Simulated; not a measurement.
How long does CCSD(T) take for CH5FOSi?

CH5FOSi (SMILES C[OH+][SiH]F) has 9 atoms, and is taken here with a charge of +1 and with spin multiplicity 2. A run at the CCSD(T)/def2-SVP level (85 basis functions) needed 18 s, on 2 threads of an Intel Xeon at 2.5 GHz (Skylake/Cascade Lake).

Neighbour distances include: Si–F 1.60 Å, Si–O 1.84 Å, C–O 1.48 Å, Si–H 1.50 Å. Single points, run with an electronic-structure code. Settings: unrestricted. Hardware for each run: 2 threads of an Intel Xeon at 2.5 GHz (Skylake/Cascade Lake).

Method   Basis                       Energy (hartree)  Correlation energy (hartree)  Wall time  Notes
MP2      def2-TZVPP (205 functions)  −504.64973        −0.75179                      8.4 s      8 frozen orbitals
CCSD(T)  def2-SVP (85 functions)     −504.15641        −0.63556                      18 s       8 frozen orbitals

No ratio is drawn from the two times, since the runs differ in settings.

Another geometry was used too. Neighbour distances include: Si–F 1.59 Å, Si–O 1.79 Å, C–O 1.44 Å, Si–H 1.44 Å. Single point, computed with an electronic-structure code. Settings: def2-SVP (85 functions); unrestricted; no search from other starts. r²SCAN-D4 took 5.4 s on 2 threads of an Intel Xeon at 2.5 GHz (Skylake/Cascade Lake). Result: energy −505.00879 hartree.

The CCSD(T)/def2-SVP run was launched with:
    dft run input.yaml --threads 2 --pin off --max-ram 4350MiB --events-out events.jsonl --progress --plain --runs-dir runs

Each time is the wall time of a single run on a host shared with other jobs, which makes it rough. The program was a development build of December 2026, and later builds may differ in speed. Unless noted, its times include a search for a lower state from other starts. The results hold for the settings shown, and need not be converged.
